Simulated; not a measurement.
# C4H4OS2 at 3 levels of theory: results, times and hardware

C4H4OS2 (SMILES Sc1ccoc1S) has 11 atoms, and is taken here as neutral and with spin multiplicity 1. A run at the CCSD(T)/def2-SVP level (126 basis functions) finished in 41 s, on 2 threads of an Intel Xeon at 2.5 GHz (Skylake/Cascade Lake). Every run below took under a minute.

Neighbour distances include: C–S 1.75 to 1.76 Å, C–O 1.35 to 1.37 Å, C–C 1.37 to 1.44 Å, S–H 1.36 Å. Single points, run with an electronic-structure code. Hardware for each run: 2 threads of an Intel Xeon at 2.5 GHz (Skylake/Cascade Lake).
- MP2 (def2-TZVPP, 295 functions; 15 frozen orbitals): 34 s; energy −1025.00757 hartree, correlation energy −1.21540 hartree
- CCSD(T) (def2-SVP, 126 functions; 15 frozen orbitals): 41 s; energy −1024.30799 hartree, correlation energy −1.05396 hartree

No cost ratio is given, since the runs differ in settings.

Another geometry was used too. Neighbour distances include: C–S 1.75 Å, C–O 1.35 Å, C–C 1.36 to 1.42 Å, S–H 1.33 Å. Single point, run with an electronic-structure code. Settings: def2-SVP (126 functions); no search from other starts. r²SCAN-D4 took 4.8 s on 2 threads of an Intel Xeon at 2.5 GHz (Skylake/Cascade Lake). Result: energy −1025.80741 hartree, HOMO–LUMO gap 4.29 eV.

The CCSD(T)/def2-SVP run was launched with `dft run input.yaml --threads 2 --pin off --max-ram 5220MiB --events-out events.jsonl --progress --plain --runs-dir runs`.

Each time is the wall time of a single run on a host shared with other jobs, which makes it rough. The program was a development build of December 2026, and later builds may differ in speed. Unless noted, its times include a search for a lower state from other starts. Results belong to these settings; their convergence is not shown here.
